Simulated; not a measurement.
# How long does HSE06 take for Mg31SbS32?

The system is a supercell of composition Mg31SbS32 with a charge of +1 per cell. A run at the HSE06 level (64 atoms, 1×1×1 shifted k mesh) took 13 s, on one NVIDIA GB200 GPU and 8 threads of an Arm Neoverse V2. Every run below took under a minute.

Cell: 64 atoms, edges of 10.364 Å, angles of 90°, 17.39 Å³ per atom. Single points with forces, populations and analysis of states, run with an electronic-structure code. Settings: a 1×1×1 shifted k mesh; no spin polarisation; symmetry off. Each one ran with one NVIDIA GB200 GPU and 8 threads of an Arm Neoverse V2.
- r²SCAN (plane waves to 500 eV with PAW): 3.5 s; gap 3.18 eV, largest force 0.041 eV/Å
- HSE06 (plane waves to 420 eV with PAW): 13 s; gap 3.60 eV, largest force 0.048 eV/Å

No ratio is drawn from the two times, since the runs differ in settings.

The HSE06 run was launched with `dft run in.yaml --threads 8 --pin off --max-ram 118750MiB --runs-dir r --events-out ev --progress --plain --backend cuda --devices 0, --max-vram 170GiB`.

Each time is the wall time of a single run on a shared host, where other jobs can slow it. Other jobs may have used the GPU too. The program was a development build of December 2026, and later builds may differ in speed. Gaps lie between the cell's highest filled and lowest empty level on the k mesh. The results hold for the settings shown, and need not be converged.
